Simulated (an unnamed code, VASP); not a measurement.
# How long does HSE06 take for PbO2?

The system is a slab of composition PbO2. A run at the HSE06 level (3 atoms, 6×6×1 k mesh) took 80 s in the unnamed code, on 4 threads of an Arm Neoverse N1.

Cell: 3 atoms, edges of 3.369, 3.369 and 28.789 Å, angles of 90°, 90° and 120°. Single points with forces and stress, run with the unnamed code. Settings: no spin polarisation.

| Method | Basis | k mesh | Gap (eV) | Largest force (eV/Å) | Wall time | Hardware | Notes |
| --- | --- | --- | --- | --- | --- | --- | --- |
| PBE | PAW, 420 eV | 6×6×1 | 1.45 | 0.447 | 2.3 s | 4 threads, Arm Neoverse N1 |  |
| r²SCAN | PAW, 500 eV | 12×12×1 | 1.73 | 0.000 | 14 s | 4 threads, Intel Xeon at 2.5 GHz (Skylake/Cascade Lake) | also bands on a path |
| HF | PAW, 420 eV | 6×6×1 | 9.59 | 1.666 | 68 s | 1 × NVIDIA H100 + 2 threads, AMD EPYC 7R13 (Zen 3) | also bands on a path |
| HSE06 | PAW, 420 eV | 6×6×1 | 2.52 | 0.359 | 80 s | 4 threads, Arm Neoverse N1 |  |
| PBE0 | PAW, 420 eV | 6×6×1 | 3.24 | 0.370 | 19 s | 1 × NVIDIA H100 + 2 threads, AMD EPYC 7R13 (Zen 3) | also bands on a path and fields on a grid |

With matching settings and hardware, HSE06 took about 34 times as long as PBE. No ratio to PBE is drawn for r²SCAN or PBE0, since the runs differ in hardware and settings. From PBE to HSE06 the gap goes from 1.45 to 2.52 eV.

Another structure of this composition, at the start: 3 atoms, edges of 3.414, 3.414 and 28.789 Å, angles of 90°, 90° and 120°. Relaxations of the atoms and part of the cell, run with the unnamed code. Settings: a 12×12×1 k mesh; no spin polarisation. Each run used one NVIDIA H100 GPU and 2 threads of an AMD EPYC 7R13 (Zen 3).

| Method | Basis | Gap (eV) | Wall time | Notes |
| --- | --- | --- | --- | --- |
| PBEsol | PAW, 420 eV | 1.43 | 8.0 s |  |
| r²SCAN | PAW, 500 eV | 1.73 | 13 s | also fields on a grid |

No cost ratio is given, since the runs differ in settings.

Cell: 3 atoms, edges of 3.369, 3.369 and 28.789 Å, angles of 90°, 90° and 120°. Single points with forces and stress, computed with VASP 6.6.1. Settings: plane waves to 520 eV with PAW (O, Pb_d); no spin polarisation.

| Method | k mesh | Gap (eV) | Largest force (eV/Å) | Hardware | Notes |
| --- | --- | --- | --- | --- | --- |
| PBE | 12×12×1 | 1.41 | 0.482 | 1 MPI rank, Intel Xeon Platinum 8259CL (Cascade Lake) |  |
| r²SCAN | 12×12×1 | 1.70 | 0.083 | 1 MPI rank, Intel Xeon Platinum 8259CL (Cascade Lake) |  |
| PBE0 | 6×6×1 | 3.23 | 0.325 | 1 MPI rank, Intel Xeon | also fields on a grid |

From PBE to r²SCAN the gap goes from 1.41 to 1.70 eV.

The starting cell is the same as just above. Relaxation of the atoms and part of the cell, run with the unnamed code. Settings: plane waves to 420 eV with PAW; a 6×6×1 k mesh; no spin polarisation. HSE06 took 2.3 min on one NVIDIA H100 GPU and 2 threads of an AMD EPYC 7R13 (Zen 3). Result: gap 2.61 eV.

The HSE06 (single point) run was launched with `dft run input.yaml --threads 4 --pin off --max-ram 4608MiB --backend cpu --events-out ev --progress --plain --runs-dir out`.

Times are wall-clock times, each measured once on a shared host, where other jobs can slow it. Other jobs may have used the GPU too. The times of the unnamed code are those of a development build of December 2026. Gaps lie between the cell's highest filled and lowest empty level on the k mesh. Results belong to these settings; their convergence is not shown here.
